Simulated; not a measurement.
# GaSiNHF: results and run times by method

GaSiNHF has 5 atoms, and is taken here as neutral and with spin multiplicity 1. A run at the r²SCAN-D4/def2-SVP level (83 basis functions) took 2.4 s, on 1 thread of an Arm Neoverse V1.

Neighbour distances: Ga–F 1.89 Å, Si–N 1.56 Å, Si–H 1.45 Å. No bond of normal length joins GaF and SiNH, which come within 2.84 Å. Single points, run with an electronic-structure code. Each one ran with 1 thread of an Arm Neoverse V1.

| Method | Basis | Energy (hartree) | Wall time | Notes |
| --- | --- | --- | --- | --- |
| r²SCAN-D4 | def2-SVP (83 functions) | −2368.90766 | 2.4 s | no search from other starts |
| HF | STO-3G (38 functions) | −2338.59459 | 1.4 s |  |

No ratio is drawn from the two times, since the runs differ in settings.

The r²SCAN-D4/def2-SVP run was launched with `dft run input.yaml --threads 1 --pin off --max-ram 2610MiB --events-out events.jsonl --progress --plain --runs-dir runs`.

Times are wall-clock times, each measured once on a shared host, where other jobs can slow it. The program was a development build of December 2026, and later builds may differ in speed. Unless noted, its times include a search for a lower state from other starts. Results belong to these settings; their convergence is not shown here.
